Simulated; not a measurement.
# What PBE and r²SCAN cost for Nb2PdS6

The system is a crystal of composition Nb2PdS6. A run at the r²SCAN level (9 atoms, 8×8×8 k mesh) needed 2.3 min, on 2 threads of an Arm Neoverse V1. Every run below took under five minutes.

Cell: 9 atoms, space group C2/m, edges of 3.304, 6.404 and 9.314 Å, angles of 78.2°, 79.8° and 75.1°, 20.53 Å³ per atom. Single points with forces, stress, Bader charges and fields on a grid, computed with an electronic-structure code. Settings: plane waves to 500 eV with PAW; an 8×8×8 k mesh; no spin polarisation. Each run used 2 threads of an Arm Neoverse V1.

| Method | Gap (eV) | Pressure (GPa) | Largest force (eV/Å) | Wall time |
| --- | --- | --- | --- | --- |
| PBE | none | −0.1 | 0.182 | 1.8 min |
| r²SCAN | none | −1.0 | 0.171 | 2.3 min |

No ratio is drawn from the two times, since the runs differ in settings.

The r²SCAN run was launched with `dft run input.yaml --threads 2 --pin off --max-ram 4096MiB --backend cpu --events-out ev --progress --plain --runs-dir out`.

Times are wall-clock times, each measured once on a shared host, where other jobs can slow it. The times of the program are those of a development build of December 2026. The results hold for the settings shown, and need not be converged.
